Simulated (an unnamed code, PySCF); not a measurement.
# Timings for CH6GeO2Si: r²SCAN, CCSD(T) and more

CH6GeO2Si (SMILES O=CO[SiH2][GeH3]) has 11 atoms, and is taken here as neutral and with spin multiplicity 1. A run at the CCSD(T)/def2-SVP level (122 basis functions) needed 16 s in the unnamed code, on 2 threads of an Intel Xeon at 2.7 GHz.

Neighbour distances include: Ge–Si 2.39 Å, Si–O 1.73 Å, C–O 1.20 to 1.34 Å, Ge–H 1.54 Å. Single points, run with the unnamed code. Each one ran with 2 threads of an Intel Xeon at 2.7 GHz.
- MP2 (def2-TZVPP, 267 functions; 17 frozen orbitals): 8.1 s; energy −2556.52745 hartree, correlation energy −1.00355 hartree
- CCSD(T) (def2-SVP, 122 functions; 17 frozen orbitals): 16 s; energy −2555.81062 hartree, correlation energy −0.88690 hartree

No ratio is drawn from the two times, since the runs differ in settings.

Another geometry was used too. Neighbour distances include: Ge–Si 2.33 Å, Si–O 1.68 Å, C–O 1.20 to 1.30 Å, Ge–H 1.49 to 1.51 Å. TDDFT calculation with polarisability and fields on a grid, computed with PySCF 2.14.0 (with in-house routines). Settings: def2-SVPD (176 functions); density fitting; PBE0 (6 singlets and 2 triplets). Result: lowest singlet excitation 5.82 eV, HOMO–LUMO gap 7.74 eV.

Neighbour distances include: Ge–Si 2.33 Å, Si–O 1.68 Å, C–O 1.20 to 1.30 Å, Ge–H 1.49 to 1.51 Å. Single point, run with the unnamed code. Settings: def2-SVP (122 functions); no search from other starts. r²SCAN-D4 took 2.6 s on 2 threads of an Intel Xeon at 2.7 GHz. Result: energy −2558.05908 hartree.

The CCSD(T)/def2-SVP run was launched with `dft run input.yaml --threads 2 --pin off --max-ram 4350MiB --events-out events.jsonl --progress --plain --runs-dir runs`.

Times are wall-clock times, each measured once on a host shared with other jobs, which makes it rough. The unnamed code was a development build of December 2026, and later builds may differ in speed. Unless noted, its times include a search for a lower state from other starts. Results belong to these settings; their convergence is not shown here.
